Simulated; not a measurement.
# C2HGeO: results and run times by method

C2HGeO (SMILES [C]1=[Ge]2[O][CH]12) has 5 atoms, and is taken here as neutral and with spin multiplicity 2. A run at the r²SCAN-D4/def2-SVP level (79 basis functions) needed 4.8 s, on 1 thread of an Arm Neoverse V1. Every run below took under ten seconds.

Neighbour distances include: Ge–O 1.89 Å, Ge–C 2.01 to 2.27 Å, C–O 1.37 Å, C–C 1.35 Å. Single points, run with an electronic-structure code. Settings: unrestricted. Each run used 1 thread of an Arm Neoverse V1.
- r²SCAN-D4 (def2-SVP, 79 functions; no search from other starts): 4.8 s; energy −2228.44052 hartree
- HF (STO-3G, 34 functions): 0.80 s; energy −2200.83099 hartree

No ratio is drawn from the two times, since the runs differ in settings. ⟨S²⟩ of the unrestricted determinant reaches 1.16, against 0.75 for a pure spin state.

The r²SCAN-D4/def2-SVP run was launched with `dft run input.yaml --threads 1 --pin off --max-ram 2610MiB --events-out events.jsonl --progress --plain --runs-dir runs`.

Each time is the wall time of a single run on a shared host, where other jobs can slow it. The times of the program are those of a development build of December 2026. Unless noted, its times include a search for a lower state from other starts. Results belong to these settings; their convergence is not shown here.
